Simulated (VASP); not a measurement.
BeTl2Al4 at 2 levels of theory: results, times and hardware

The system is a crystal of composition BeTl2Al4. A run at the r²SCAN level (7 atoms, 12×12×4 k mesh) finished in 26 min in VASP, with 1 MPI rank on an AMD EPYC (Zen 5).

Cell: 7 atoms, space group P6/mmm, edges of 4.524, 4.524 and 10.146 Å, angles of 90°, 90° and 120°, 25.69 Å³ per atom. Single points with forces and stress, run with VASP 6.6.1. Settings: a 12×12×4 k mesh; no spin polarisation.

Method  Basis                       Gap (eV)  Pressure (GPa)  Largest force (eV/Å)  Wall time  Hardware
PBE     PAW (Al, Be, Tl_d), 600 eV  none      0.0             0.001                 3.3 min    1 MPI rank, Intel Xeon (Emerald Rapids)
r²SCAN  PAW (Al, Be, Tl_d), 660 eV  none      −1.3            0.098                 26 min     1 MPI rank, AMD EPYC (Zen 5)

No cost ratio is given, since the runs differ in hardware and settings. The time of r²SCAN includes a first step with PBE, which took 5.2 min.

Each step of the r²SCAN run was launched with:
    mpirun -np 1 vasp_std > vasp.out

Times are wall-clock times, each measured once on a shared host, where other jobs can slow it. Results belong to these settings; their convergence is not shown here.
